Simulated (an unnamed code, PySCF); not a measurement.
What r²SCAN and CCSD(T) cost for C4H2F4O

C4H2F4O (SMILES O=C(F)C=CC(F)(F)F) has 11 atoms, and is taken here as neutral and with spin multiplicity 1. A run at the CCSD(T)/def2-SVP level (136 basis functions) needed 38 s in the unnamed code, on 4 threads of an Arm Neoverse V1.

Neighbour distances: C–F 1.33 to 1.34 Å, C–O 1.19 Å, C–C 1.34 to 1.51 Å, C–H 1.09 Å. Single points, computed with the unnamed code. Each one ran with 4 threads of an Arm Neoverse V1.

Method   Basis                       Energy (hartree)  Correlation energy (hartree)  Wall time  Notes
MP2      def2-TZVPP (307 functions)  −627.34769        −1.83072                      8.4 s      9 frozen orbitals
CCSD(T)  def2-SVP (136 functions)    −626.24304        −1.48937                      38 s       9 frozen orbitals

No cost ratio is given, since the runs differ in settings.

Another geometry was used too. Neighbour distances: C–F 1.31 to 1.36 Å, C–O 1.20 Å, C–C 1.31 to 1.55 Å, C–H 1.02 to 1.12 Å. TDDFT calculation with polarisability and fields on a grid, run with PySCF 2.14.0 (with in-house routines). Settings: def2-SVPD (211 functions); density fitting; B3LYP (5 singlets and 2 triplets). Result: lowest singlet excitation 4.30 eV, HOMO–LUMO gap 5.77 eV.

Another geometry was used too. Neighbour distances: C–F 1.34 to 1.36 Å, C–O 1.18 Å, C–C 1.33 to 1.51 Å, C–H 1.08 Å. Single point, run with the unnamed code. Settings: def2-SVP (136 functions); no search from other starts. r²SCAN-D4 took 1.8 s on 4 threads of an Arm Neoverse V1. Result: energy −627.45022 hartree.

The CCSD(T)/def2-SVP run was launched with:
    dft run input.yaml --threads 4 --pin off --max-ram 7830MiB --events-out events.jsonl --progress --plain --runs-dir runs

Each time is the wall time of a single run on a shared host, where other jobs can slow it. The times of the unnamed code are those of a development build of December 2026. Unless noted, its times include a search for a lower state from other starts. Results belong to these settings; their convergence is not shown here.
